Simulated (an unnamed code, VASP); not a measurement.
# How long does HSE06 take for In7GaAs8?

The system is a periodic cell of composition In7GaAs8. A run at the HSE06 level (64 atoms, 1×1×1 k mesh) finished in 41 s in the unnamed code, on one NVIDIA GB200 GPU and 8 threads of an Arm Neoverse V2.

Cell: 64 atoms, space group Cm, edges of 12.067 Å, angles of 90°, 27.46 Å³ per atom. Single point with forces, populations and analysis of states, computed with the unnamed code. Settings: plane waves to 420 eV with PAW; a 1×1×1 k mesh; no spin polarisation. HSE06 took 41 s on one NVIDIA GB200 GPU and 8 threads of an Arm Neoverse V2. Result: gap 0.50 eV, largest force 0.060 eV/Å.

The cell is the same as above. Single point with forces and stress, computed with VASP 6.6.1. Settings: plane waves to 500 eV with PAW (As, Ga_d, In_d); a 1×1×1 shifted k mesh; no spin polarisation; symmetry off; PBEsol. Result: gap 0.96 eV, pressure 0.1 GPa, largest force 0.018 eV/Å.

The HSE06 run was launched with `dft run in.yaml --threads 8 --pin off --max-ram 118750MiB --runs-dir r --events-out ev --progress --plain --backend cuda --devices 0, --max-vram 170GiB`.

Times are wall-clock times, each measured once on a host shared with other jobs, which makes it rough. Other jobs may have used the GPU too. The times of the unnamed code are those of a development build of December 2026. Gaps are read on the k mesh, which can miss the band edges. The results hold for the settings shown, and need not be converged.
